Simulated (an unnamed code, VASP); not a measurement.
# Sn6O6 at 2 levels of theory: results, times and hardware

The system is a slab of composition Sn6O6. A relaxation of the atoms at the r²SCAN level (12 atoms, 9×9×1 k mesh) finished in 2.5 min in the unnamed code, on 2 threads of an Intel Xeon Platinum 8488C (Sapphire Rapids).

Starting cell: 12 atoms, edges of 3.724, 3.724 and 25.726 Å, angles of 90°. Relaxation of the atoms, computed with VASP 6.6.1. Settings: plane waves to 520 eV with PAW (O, Sn_d); a 7×7×1 k mesh; no spin polarisation; LDA, with 4 MPI ranks on an Intel Xeon 6975P-C (Granite Rapids). Result: gap 0.39 eV.

Another structure of this composition, at the start: 12 atoms, edges of 3.808, 3.808 and 27.162 Å, angles of 90°. Relaxation of the atoms, run with the unnamed code. Settings: plane waves to 500 eV with PAW; a 9×9×1 k mesh; no spin polarisation. r²SCAN took 2.5 min on 2 threads of an Intel Xeon Platinum 8488C (Sapphire Rapids). Result: gap 1.05 eV.

The r²SCAN run was launched with `dft run input.yaml --threads 2 --pin off --max-ram 5120MiB --backend cpu --events-out ev --progress --plain --runs-dir out`.

Times are wall-clock times, each measured once on a host shared with other jobs, which makes it rough. The unnamed code was a development build of December 2026, and later builds may differ in speed. Gaps lie between the cell's highest filled and lowest empty level on the k mesh. The results hold for the settings shown, and need not be converged.
